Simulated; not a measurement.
# Timings for TlCl2: PBE, CCSD(T) and more

TlCl2 has 3 atoms, and is taken here as neutral and with spin multiplicity 2. A run at the CCSD(T)/def2-SVP level (62 basis functions) needed 1.1 s, on 4 threads of an Arm Neoverse V2. Every run below took under ten seconds.

Neighbour distances: Tl–Cl 2.47 Å. Single points, computed with an electronic-structure code. Settings: unrestricted; no search from other starts; core potential. Each one ran with 4 threads of an Arm Neoverse V2.

| Method | Basis | Energy (hartree) | Correlation energy (hartree) | Dipole (D) | Wall time | Notes |
| --- | --- | --- | --- | --- | --- | --- |
| BLYP-D4 | def2-TZVP (124 functions) | −1092.99417 | – | – | 1.6 s | started from an earlier run |
| PBE-D4 | def2-TZVP (124 functions) | −1092.67236 | – | – | 1.2 s | started from an earlier run |
| r²SCAN-D4 | def2-TZVP (124 functions) | −1093.02720 | – | – | 3.4 s | started from an earlier run |
| B3LYP-D4 | def2-TZVP (124 functions) | −1093.10369 | – | 2.41 | 2.2 s | started from an earlier run; also forces |
| CAM-B3LYP-D4 | def2-TZVP (124 functions) | −1092.99562 | – | – | 2.1 s | started from an earlier run |
| LC-ωPBE | def2-TZVP (124 functions) | −1092.76762 | – | – | 1.9 s | started from an earlier run |
| B2PLYP | def2-TZVP (124 functions) | −1092.51517 | – | – | 2.7 s | 14 frozen orbitals; started from an earlier run |
| MP2 | def2-TZVP (124 functions) | −1091.32060 | −0.72176 | – | 1.1 s | 14 frozen orbitals; started from an earlier run |
| RPA@PBE | def2-TZVP (124 functions) | −1091.61521 | −1.06862 | – | 2.2 s | 14 frozen orbitals; started from an earlier run |
| CCSD(T) | def2-SVP (62 functions) | −1090.64816 | −0.36923 | – | 1.1 s | 14 frozen orbitals |

No ratio to PBE-D4/def2-TZVP is drawn for the higher levels, because of different settings or a start from an earlier run.

The CCSD(T)/def2-SVP run was launched with `dft run in.yaml --threads 4 --pin off --events-out ev --progress --plain --max-ram 3916MiB`.

Each time is the wall time of a single run on a shared host, where other jobs can slow it. The program was a development build of December 2026, and later builds may differ in speed. Results belong to these settings; their convergence is not shown here.
